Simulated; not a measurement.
# How long does MP2 take for C16H24F6MnN2O4?

C16H24F6MnN2O4 has 53 atoms, and is taken here as neutral and with spin multiplicity 4, which need not be its ground state. A run at the MP2/def2-SVP level (543 basis functions) took 12 s, on one NVIDIA H100 GPU and 4 threads of an AMD EPYC 7R13 (Zen 3), building on an earlier run.

Neighbour distances include: Mn–O 1.85 to 2.14 Å, Mn–N 2.17 to 2.38 Å, C–F 1.35 to 1.37 Å, C–O 1.27 to 1.31 Å. Single points, computed with an electronic-structure code. Settings: unrestricted; no search from other starts; started from an earlier run. Hardware for each run: one NVIDIA H100 GPU and 4 threads of an AMD EPYC 7R13 (Zen 3).
- PBE-D4 (def2-TZVP, 1057 functions; density fitting): 10 s; energy −2783.44862 hartree
- r²SCAN-D4 (def2-TZVP, 1057 functions; density fitting): 15 s; energy −2784.63836 hartree
- HF (def2-TZVP, 1057 functions; density fitting): 12 s; energy −2775.36592 hartree
- CAM-B3LYP-D4 (def2-TZVP, 1057 functions; density fitting): 25 s; energy −2784.90648 hartree
- PBE0-D4 (def2-TZVP, 1057 functions; density fitting): 14 s; energy −2783.48646 hartree
- MP2 (def2-SVP, 543 functions; 33 frozen orbitals): 12 s; energy −2777.96418 hartree, correlation energy −4.63250 hartree

No ratio to PBE-D4/def2-TZVP is drawn for the higher levels, because of different settings or a start from an earlier run. ⟨S²⟩ of the unrestricted determinant reaches 4.95, against 3.75 for a pure spin state.

The MP2/def2-SVP run was launched with `dft run in.yaml --threads 4 --pin off --events-out ev --progress --plain --max-ram 46080MiB --backend cuda --devices 0, --max-vram 37GiB`.

Each time is the wall time of a single run on a shared host, where other jobs can slow it. Other jobs may have used the GPU too. The times of the program are those of a development build of December 2026. Results belong to these settings; their convergence is not shown here.
